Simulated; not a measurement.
# CH7N3Si2 at 3 levels of theory: results, times and hardware

CH7N3Si2 (SMILES N#C[SiH2]N(N)[SiH3]) has 13 atoms, and is taken here as neutral and with spin multiplicity 1. A run at the CCSD(T)/def2-SVP level (127 basis functions) needed 7.5 s, on 2 threads of an Intel Xeon 6975P-C (Granite Rapids).

Neighbour distances include: Si–N 1.73 to 1.75 Å, Si–C 1.87 Å, N–N 1.44 Å, C–N 1.17 Å. Single points, run with an electronic-structure code. Each one ran with 2 threads of an Intel Xeon 6975P-C (Granite Rapids).

| Method | Basis | Energy (hartree) | Correlation energy (hartree) | Wall time | Notes |
| --- | --- | --- | --- | --- | --- |
| MP2 | def2-TZVPP (306 functions) | −784.27191 | −1.00423 | 7.2 s | 14 frozen orbitals |
| CCSD(T) | def2-SVP (127 functions) | −783.71403 | −0.89807 | 7.5 s | 14 frozen orbitals |

No cost ratio is given, since the runs differ in settings.

Another geometry was used too. Neighbour distances include: Si–N 1.74 Å, Si–C 1.87 Å, N–N 1.44 Å, C–N 1.15 Å. Single point, computed with an electronic-structure code. Settings: def2-SVP (127 functions); no search from other starts. r²SCAN-D4 took 1.9 s on 2 threads of an Intel Xeon 6975P-C (Granite Rapids). Result: energy −785.02899 hartree, HOMO–LUMO gap 5.18 eV.

The CCSD(T)/def2-SVP run was launched with `dft run input.yaml --threads 2 --pin off --max-ram 5220MiB --events-out events.jsonl --progress --plain --runs-dir runs`.

Times are wall-clock times, each measured once on a host shared with other jobs, which makes it rough. The program was a development build of December 2026, and later builds may differ in speed. Unless noted, its times include a search for a lower state from other starts. The results hold for the settings shown, and need not be converged.
